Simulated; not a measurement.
# CH6BKSi at 2 levels of theory: results, times and hardware

CH6BKSi has 10 atoms, and is taken here as neutral and with spin multiplicity 1. A run at the r²SCAN-D4/def2-SVP level (100 basis functions) took 2.1 s, on 2 threads of an Arm Neoverse V2.

Neighbour distances include: K–Si 3.22 Å, K–B 3.20 Å, Si–C 1.91 Å, B–Si 1.87 Å. Single points, computed with an electronic-structure code. Hardware for each run: 2 threads of an Arm Neoverse V2.

| Method | Basis | Energy (hartree) | Wall time | Notes |
| --- | --- | --- | --- | --- |
| r²SCAN-D4 | def2-SVP (100 functions) | −955.63263 | 2.1 s | no search from other starts |
| HF | STO-3G (38 functions) | −943.93638 | 0.14 s |  |

No ratio is drawn from the two times, since the runs differ in settings.

The r²SCAN-D4/def2-SVP run was launched with `dft run input.yaml --threads 2 --pin off --max-ram 4350MiB --events-out events.jsonl --progress --plain --runs-dir runs`.

Each time is the wall time of a single run on a host shared with other jobs, which makes it rough. The times of the program are those of a development build of December 2026. Unless noted, its times include a search for a lower state from other starts. Results belong to these settings; their convergence is not shown here.
